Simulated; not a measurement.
# CH2MgS at 3 levels of theory: results, times and hardware

CH2MgS (SMILES [CH]1=[S+][MgH-]1) has 5 atoms, and is taken here as neutral and with spin multiplicity 1. A run at the CCSD(T)/def2-TZVPP level (133 basis functions) finished in 41 s, on 1 thread of an Arm Neoverse N1. Every run below took under a minute.

Neighbour distances include: Mg–S 2.60 Å, C–S 1.68 Å, Mg–C 2.10 Å, Mg–H 1.69 Å. Single points, run with an electronic-structure code. Each one ran with 1 thread of an Arm Neoverse N1.

| Method | Basis | Energy (hartree) | Correlation energy (hartree) | HOMO–LUMO gap (eV) | Dipole (D) | Wall time | Notes |
| --- | --- | --- | --- | --- | --- | --- | --- |
| PBE0 | def2-TZVPD (136 functions) | −637.25601 | – | 3.72 | 1.33 | 6.9 s | also forces |
| CCSD(T) | def2-TZVPP (133 functions) | −636.73648 | −0.58761 | – | – | 41 s | 7 frozen orbitals |

No ratio is drawn from the two times, since the runs differ in settings.

Another geometry was used too. Neighbour distances include: Mg–S 2.49 Å, C–S 1.66 Å, Mg–C 2.09 Å, Mg–H 1.57 Å. Single point, run with an electronic-structure code. Settings: def2-SVP (60 functions); no search from other starts. r²SCAN-D4 took 2.7 s on 1 thread of an Arm Neoverse N1. Result: energy −637.21846 hartree, HOMO–LUMO gap 2.09 eV.

The CCSD(T)/def2-TZVPP run was launched with `dft run input.yaml --threads 1 --pin off --max-ram 2610MiB --events-out events.jsonl --progress --plain --runs-dir runs`.

Each time is the wall time of a single run on a shared host, where other jobs can slow it. The program was a development build of December 2026, and later builds may differ in speed. Unless noted, its times include a search for a lower state from other starts. The results hold for the settings shown, and need not be converged.
